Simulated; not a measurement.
Timings for C4H4ClFO: HF and r²SCAN

C4H4ClFO (SMILES C=COC(F)=CCl) has 11 atoms, and is taken here as neutral and with spin multiplicity 1. A run at the r²SCAN-D4/def2-SVP level (122 basis functions) took 1.9 s, on 2 threads of an Intel Xeon at 2.7 GHz. Every run below took under ten seconds.

Neighbour distances include: C–Cl 1.71 Å, C–F 1.35 Å, C–O 1.34 to 1.38 Å, C–C 1.32 to 1.33 Å. Single points, run with an electronic-structure code. Hardware for each run: 2 threads of an Intel Xeon at 2.7 GHz.

Method     Basis                     Energy (hartree)  Wall time  Notes
r²SCAN-D4  def2-SVP (122 functions)  −789.43646        1.9 s      no search from other starts
HF         STO-3G (43 functions)     −778.31467        0.32 s

No cost ratio is given, since the runs differ in settings.

The r²SCAN-D4/def2-SVP run was launched with:
    dft run input.yaml --threads 2 --pin off --max-ram 4350MiB --events-out events.jsonl --progress --plain --runs-dir runs

Times are wall-clock times, each measured once on a host shared with other jobs, which makes it rough. The times of the program are those of a development build of December 2026. Unless noted, its times include a search for a lower state from other starts. Results belong to these settings; their convergence is not shown here.
